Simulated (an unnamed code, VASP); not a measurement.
# The cost of calculations on Sn2GeAs4

The system is a crystal of composition Sn2GeAs4. A relaxation of cell and atoms at the r²SCAN+rVV10 level (7 atoms, 6×6×6 k mesh) needed 1.8 min in the unnamed code, on 4 threads of an Arm Neoverse V2.

Starting cell: 7 atoms, space group I4/mmm, edges of 7.783 Å, angles of 143.1°, 143.1° and 53.1°, 24.09 Å³ per atom. Relaxation of cell and atoms, run with the unnamed code. Further output: fields on a grid. Settings: plane waves to 500 eV with PAW; a 6×6×6 k mesh; no spin polarisation. r²SCAN+rVV10 took 1.8 min on 4 threads of an Arm Neoverse V2. Result: relaxed volume 24.43 Å³/atom, no gap.

The cell is the same as at the start above. Single point with forces and stress, run with VASP 6.6.1. Settings: plane waves to 500 eV with PAW (As, Ge_d, Sn_d); a 6×6×6 k mesh; no spin polarisation; PBEsol. Result: no gap, pressure 0.1 GPa.

The r²SCAN+rVV10 run was launched with `dft run input.yaml --threads 4 --pin off --max-ram 4608MiB --backend cpu --events-out ev --progress --plain --runs-dir out`.

Times are wall-clock times, each measured once on a host shared with other jobs, which makes it rough. The times of the unnamed code are those of a development build of December 2026. Results belong to these settings; their convergence is not shown here.
